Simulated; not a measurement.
# What PBE and r²SCAN cost for Cr2TeO2

The system is a crystal of composition Cr2TeO2. A run at the r²SCAN level (5 atoms, 12×12×6 k mesh) needed 85 s, on 1 thread of an Intel Xeon Platinum 8488C (Sapphire Rapids). Every run below took under five minutes.

Cell: 5 atoms, space group P-3m1, edges of 3.457, 3.457 and 6.837 Å, angles of 90°, 90° and 120°, 14.15 Å³ per atom. Single points with forces, stress and populations, computed with an electronic-structure code. Settings: a 12×12×6 k mesh; spin-polarised. Each one ran with 1 thread of an Intel Xeon Platinum 8488C (Sapphire Rapids).

| Method | Basis | Gap (eV) | Pressure (GPa) | Largest force (eV/Å) | Net moment (μB) | Wall time | Notes |
| --- | --- | --- | --- | --- | --- | --- | --- |
| PBE | PAW, 420 eV | none | 0.0 | 0.001 | 6.31 | 98 s | also bands on a path, DOS, Bader charges and fields on a grid |
| r²SCAN | PAW, 500 eV | none | −1.2 | 0.323 | 6.36 | 85 s |  |

No ratio is drawn from the two times, since the runs differ in settings.

The r²SCAN run was launched with `dft run input.yaml --threads 1 --pin off --max-ram 2560MiB --backend cpu --events-out ev --progress --plain --runs-dir out`.

Times are wall-clock times, each measured once on a host shared with other jobs, which makes it rough. The times of the program are those of a development build of December 2026. With spin, its times can include a search for a lower state. Some runs may not have reached the lowest state. The results hold for the settings shown, and need not be converged.
